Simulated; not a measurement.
Timings for GaSiH3Cl: PBE0, CCSD(T) and more

GaSiH3Cl (SMILES [SiH2-][GaH][Cl]) has 6 atoms, and is taken here with a charge of −1 and with spin multiplicity 1. A run at the CCSD(T)/def2-SVPD level (113 basis functions) took 4.8 s, on 2 threads of an Intel Xeon 6975P-C (Granite Rapids).

Neighbour distances: Ga–Cl 2.30 Å, Ga–Si 2.35 Å, Ga–H 1.61 Å, Si–H 1.53 to 1.54 Å. Single points, computed with an electronic-structure code. Each run used 2 threads of an Intel Xeon 6975P-C (Granite Rapids).

Method   Basis                        Energy (hartree)  Correlation energy (hartree)  HOMO–LUMO gap (eV)  Wall time  Notes
PBE0     def2-TZVPD (170 functions)   −2675.93331       –                             3.98                2.7 s      also forces
MP2      def2-TZVPPD (204 functions)  −2674.07287       −0.56050                      –                   2.4 s      19 frozen orbitals
CCSD(T)  def2-SVPD (113 functions)    −2673.54643       −0.53109                      –                   4.8 s      19 frozen orbitals

No ratio to PBE0/def2-TZVPD is drawn for MP2/def2-TZVPPD or CCSD(T)/def2-SVPD, since the runs differ in settings.

The CCSD(T)/def2-SVPD run was launched with:
    dft run input.yaml --threads 2 --pin off --max-ram 4350MiB --events-out events.jsonl --progress --plain --runs-dir runs

Times are wall-clock times, each measured once on a shared host, where other jobs can slow it. The program was a development build of December 2026, and later builds may differ in speed. Unless noted, its times include a search for a lower state from other starts. The results hold for the settings shown, and need not be converged.
